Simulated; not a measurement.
How long does HSE06 take for SnGeC2?

The system is a periodic cell of composition SnGeC2. A run at the HSE06 level (64 atoms, 1×1×1 shifted k mesh) took 27 s, on one NVIDIA GB300 GPU and 8 threads of an Arm Neoverse V2.

Cell: 64 atoms, space group P1, edges of 9.595 Å, angles of 90°, 13.80 Å³ per atom. Single point with forces, populations and analysis of states, computed with an electronic-structure code. Settings: plane waves to 420 eV with PAW; a 1×1×1 shifted k mesh; no spin polarisation; symmetry off. HSE06 took 27 s on one NVIDIA GB300 GPU and 8 threads of an Arm Neoverse V2. Result: largest force 0.089 eV/Å.

At one k point in this cell, the results of HSE06 may be off.

Starting cell: 64 atoms, space group P1, edges of 9.599 Å, angles of 90°, 13.82 Å³ per atom. Relaxation of the atoms and part of the cell, run with an electronic-structure code. Further output: populations. Settings: plane waves to 420 eV with PAW; a 1×1×1 shifted k mesh; no spin polarisation; symmetry off. PBEsol took 8.3 s on one NVIDIA GB300 GPU and 8 threads of an Arm Neoverse V2. Result: relaxed volume 13.80 Å³/atom, gap 2.22 eV.

The HSE06 run was launched with:
    dft run in.yaml --threads 8 --pin off --max-ram 118750MiB --runs-dir r --events-out ev --progress --plain --backend cuda --devices 0,

Times are wall-clock times, each measured once on a host shared with other jobs, which makes it rough. Other jobs may have used the GPU too. The program was a development build of December 2026, and later builds may differ in speed. Gaps are read on the k mesh, which can miss the band edges. The results hold for the settings shown, and need not be converged.
